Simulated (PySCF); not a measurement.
# How long does PBE0 take for C7H9N?

C7H9N (SMILES CCc1ccccn1) has 17 atoms, and is taken here as neutral and with spin multiplicity 1. An NMR calculation at the PBE0/pcSseg-2 level (414 basis functions) took 4.8 min in PySCF, on 2 threads of an Intel Xeon at 2.5 GHz. Every run below took under five minutes.

Neighbour distances: C–N 1.33 Å, C–C 1.38 to 1.53 Å, C–H 1.08 to 1.09 Å. NMR calculations, run with PySCF 2.14.0 (with in-house routines). Settings: pcSseg-2 (414 functions); density fitting. Each run used 2 threads of an Intel Xeon at 2.5 GHz.
- KT3: 4.5 min; mean C shielding 77.3 ppm, mean H shielding 27.23 ppm, HOMO–LUMO gap 4.37 eV
- B97-2: 3.4 min; mean C shielding 73.1 ppm, mean H shielding 27.14 ppm, HOMO–LUMO gap 6.24 eV
- PBE0 (also field gradients and fields on a grid): 4.8 min; mean C shielding 71.6 ppm, mean H shielding 27.00 ppm, HOMO–LUMO gap 6.56 eV
- ωB97X-D: 4.6 min; mean C shielding 70.7 ppm, mean H shielding 27.10 ppm, HOMO–LUMO gap 10.10 eV

On like hardware and at like settings, ωB97X-D took about as long as KT3. No ratio to KT3 is drawn for PBE0, since the runs differ in settings.

Times are wall-clock times, each measured once on a shared host, where other jobs can slow it. The results hold for the settings shown, and need not be converged.
